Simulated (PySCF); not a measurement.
Timings for C4H8FNSi2: LDA and PBE0

C4H8FNSi2 (SMILES C#C[SiH]1CC(F)[SiH2]N1) has 16 atoms, and is taken here as neutral and with spin multiplicity 1. An NMR calculation at the PBE0/pcSseg-1 level (190 basis functions) finished in 47 s in PySCF, on 1 thread of an Arm Neoverse N1.

Neighbour distances include: Si–N 1.73 to 1.74 Å, Si–C 1.85 to 1.92 Å, C–F 1.40 Å, C–C 1.20 to 1.53 Å. NMR calculations with field gradients, run with PySCF 2.14.0 (with in-house routines). Settings: pcSseg-1 (190 functions); density fitting. Each one ran with 1 thread of an Arm Neoverse N1.

Method  Mean C shielding (ppm)  Mean H shielding (ppm)  HOMO–LUMO gap (eV)  Wall time  Notes
LDA     100.9                   27.77                   4.87                50 s       also a triplet excitation
PBE0    110.2                   28.51                   7.27                47 s

No ratio is drawn from the two times, since the runs differ in settings.

Times are wall-clock times, each measured once on a host shared with other jobs, which makes it rough. The results hold for the settings shown, and need not be converged.
